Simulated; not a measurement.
What LDA and CCSD(T) cost for B2SiH4S2O

B2SiH4S2O (SMILES [SiH3]OB1SBS1) has 10 atoms, and is taken here as neutral and with spin multiplicity 1. A run at the CCSD(T)/def2-TZVPP level (275 basis functions) needed 2.9 min, on 4 threads of an Arm Neoverse V2. Every run below took under five minutes.

Neighbour distances include: Si–O 1.66 Å, B–S 1.81 to 1.85 Å, B–O 1.33 Å, Si–H 1.48 Å. Single points, run with an electronic-structure code. Each run used 4 threads of an Arm Neoverse V2.

Method      Basis                       Energy (hartree)  Correlation energy (hartree)  HOMO–LUMO gap (eV)  Dipole (D)  Wall time  Notes
LDA         def2-TZVPP (275 functions)  −1208.45781       –                             3.67                –           1.4 s
BLYP-D4     def2-TZVPP (275 functions)  −1213.43957       –                             3.81                –           2.4 s
B97M-V      def2-TZVPP (275 functions)  −1213.19640       –                             4.51                –           10 s
r²SCAN-D4   def2-TZVPP (275 functions)  −1213.32027       –                             4.36                1.63        5.5 s      also forces
HSE06-D4    def2-TZVPP (275 functions)  −1212.89556       –                             5.08                –           4.1 s
PBE0-D4     def2-TZVPP (275 functions)  −1212.92434       –                             5.85                –           3.5 s
r²SCAN0-D4  def2-TZVPP (275 functions)  −1213.29597       –                             6.20                –           6.5 s
B2PLYP      def2-TZVPP (275 functions)  −1212.99455       –                             –                   –           6.5 s      18 frozen orbitals
MP2         def2-SVPD (173 functions)   −1211.04481       −0.72834                      –                   –           4.6 s      18 frozen orbitals; also forces
RPA@PBE     def2-TZVPP (275 functions)  −1212.23825       −1.48995                      –                   –           5.5 s      18 frozen orbitals
CCSD(T)     def2-TZVPP (275 functions)  −1211.80891       −0.98270                      –                   –           2.9 min    18 frozen orbitals

At the same numerical settings on the same kind of machine, B2PLYP/def2-TZVPP took about 4.7 times as long as LDA/def2-TZVPP, RPA@PBE/def2-TZVPP about 3.9 times and CCSD(T)/def2-TZVPP about 120 times. No ratio to LDA/def2-TZVPP is drawn for r²SCAN-D4/def2-TZVPP or MP2/def2-SVPD, since the runs differ in settings.

The CCSD(T)/def2-TZVPP run was launched with:
    dft run in.yaml --threads 4 --pin off --events-out ev --progress --plain --max-ram 10444MiB

Each time is the wall time of a single run on a host shared with other jobs, which makes it rough. The times of the program are those of a development build of December 2026. Unless noted, its times include a search for a lower state from other starts. The results hold for the settings shown, and need not be converged.
